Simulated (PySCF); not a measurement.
# What LDA and PBE0 cost for C3H6F3N

C3H6F3N (SMILES NCCC(F)(F)F) has 13 atoms, and is taken here as neutral and with spin multiplicity 1. An NMR calculation at the PBE0/aug-cc-pVDZ level (215 basis functions) needed 27 s in PySCF, on 1 thread of an Arm Neoverse V1.

Neighbour distances include: C–F 1.34 Å, C–N 1.44 Å, C–C 1.51 to 1.55 Å, N–H 1.01 Å. NMR calculations, computed with PySCF 2.14.0 (with in-house routines). Settings: density fitting. Each run used 1 thread of an Arm Neoverse V1.

| Method | Basis | Mean C shielding (ppm) | Mean H shielding (ppm) | HOMO–LUMO gap (eV) | Wall time | Notes |
| --- | --- | --- | --- | --- | --- | --- |
| LDA | def2-TZVP (253 functions) | 104.7 | 29.48 | 5.68 | 35 s |  |
| B3LYP | 6-31++G** (162 functions) | 121.9 | 29.67 | 6.70 | 17 s | continuum solvent, dichloromethane; also field gradients |
| PBE0 | aug-cc-pVDZ (215 functions) | 125.5 | 29.81 | 7.02 | 27 s | also field gradients |

No ratio to LDA/def2-TZVP is drawn for B3LYP/6-31++G** or PBE0/aug-cc-pVDZ, since the runs differ in settings.

Times are wall-clock times, each measured once on a shared host, where other jobs can slow it. Results belong to these settings; their convergence is not shown here.
